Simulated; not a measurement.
# CH6NSn at 5 levels of theory: results, times and hardware

CH6NSn has 9 atoms, and is taken here as neutral and with spin multiplicity 2. A run at the MP2/def2-SVP level (84 basis functions) needed 1.8 s, on 1 thread of an Arm Neoverse V1. Every run below took under ten seconds.

Neighbour distances include: Sn–N 2.07 Å, C–N 1.39 Å, Sn–H 1.71 to 1.72 Å, N–H 1.02 Å. Single points, computed with an electronic-structure code. Settings: def2-SVP (84 functions); unrestricted; core potential. Hardware for each run: 1 thread of an Arm Neoverse V1.

| Method | Energy (hartree) | Correlation energy (hartree) | Wall time | Notes |
| --- | --- | --- | --- | --- |
| PBE | −310.46310 | – | 3.6 s |  |
| r²SCAN | −310.61968 | – | 6.9 s |  |
| HF | −309.00396 | – | 1.6 s |  |
| B3LYP | −310.67488 | – | 4.8 s |  |
| MP2 | −309.41583 | −0.41187 | 1.8 s | 6 frozen orbitals |

No ratio to PBE is drawn for r²SCAN, B3LYP or MP2, because of searches for a lower state.

The MP2 run was launched with `dft run in.yaml --threads 1 --pin off --max-ram 3480MiB --events-out events.jsonl --progress --plain --runs-dir runs`.

Times are wall-clock times, each measured once on a shared host, where other jobs can slow it. The program was a development build of December 2026, and later builds may differ in speed. Unless noted, its times include a search for a lower state from other starts. Results belong to these settings; their convergence is not shown here.
